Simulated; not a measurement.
# Ge2HF2: results and run times by method

Ge2HF2 has 5 atoms, and is taken here with a charge of +1 and with spin multiplicity 1. A run at the r²SCAN-D4/def2-SVP level (97 basis functions) finished in 1.4 s, on 2 threads of an Intel Xeon Platinum 8259CL (Cascade Lake). Every run below took under ten seconds.

Neighbour distances: Ge–F 1.73 Å. No bond of normal length joins GeF, GeF and H, which come within 2.05 Å. Single points, computed with an electronic-structure code. Hardware for each run: 2 threads of an Intel Xeon Platinum 8259CL (Cascade Lake).

| Method | Basis | Energy (hartree) | HOMO–LUMO gap (eV) | Wall time | Notes |
| --- | --- | --- | --- | --- | --- |
| r²SCAN-D4 | def2-SVP (97 functions) | −4353.26672 | 3.32 | 1.4 s | no search from other starts |
| HF | STO-3G (47 functions) | −4299.91003 | – | 0.34 s |  |

No cost ratio is given, since the runs differ in settings.

The r²SCAN-D4/def2-SVP run was launched with `dft run input.yaml --threads 2 --pin off --max-ram 4350MiB --events-out events.jsonl --progress --plain --runs-dir runs`.

Each time is the wall time of a single run on a host shared with other jobs, which makes it rough. The program was a development build of December 2026, and later builds may differ in speed. Unless noted, its times include a search for a lower state from other starts. Results belong to these settings; their convergence is not shown here.
